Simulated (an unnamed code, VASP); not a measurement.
# Cd8Te8 at 3 levels of theory: results, times and hardware

The system is a slab of composition Cd8Te8. A run at the HSE06 level (16 atoms, 4×3×1 k mesh) took 43 s in the unnamed code, on one NVIDIA GB300 GPU and 8 threads of an Arm Neoverse V2.

Cell: 16 atoms, edges of 4.589, 6.489 and 29.060 Å, angles of 90°. Single points with forces, populations and analysis of states, computed with the unnamed code. Settings: a 4×3×1 k mesh; no spin polarisation. Hardware for each run: one NVIDIA GB300 GPU and 8 threads of an Arm Neoverse V2.

| Method | Basis | Gap (eV) | Largest force (eV/Å) | Wall time |
| --- | --- | --- | --- | --- |
| r²SCAN | PAW, 500 eV | 1.60 | 0.180 | 4.2 s |
| HSE06 | PAW, 420 eV | 1.96 | 0.148 | 43 s |

No cost ratio is given, since the runs differ in settings.

Another structure of this composition: 16 atoms, edges of 9.216, 9.216 and 24.508 Å, angles of 90°, 90° and 120°. Single point with forces and stress, computed with VASP 6.6.1. Settings: plane waves to 400 eV with PAW (Cd, Te); a 2×2×1 k mesh; no spin polarisation; PBE-D3(BJ). Result: gap 1.26 eV, largest force 0.058 eV/Å.

The HSE06 run was launched with `dft run in.yaml --threads 8 --pin off --max-ram 118750MiB --runs-dir r --events-out ev --progress --plain --backend cuda --devices 0,`.

Times are wall-clock times, each measured once on a shared host, where other jobs can slow it. Other jobs may have used the GPU too. The times of the unnamed code are those of a development build of December 2026. Gaps lie between the cell's highest filled and lowest empty level on the k mesh. The results hold for the settings shown, and need not be converged.
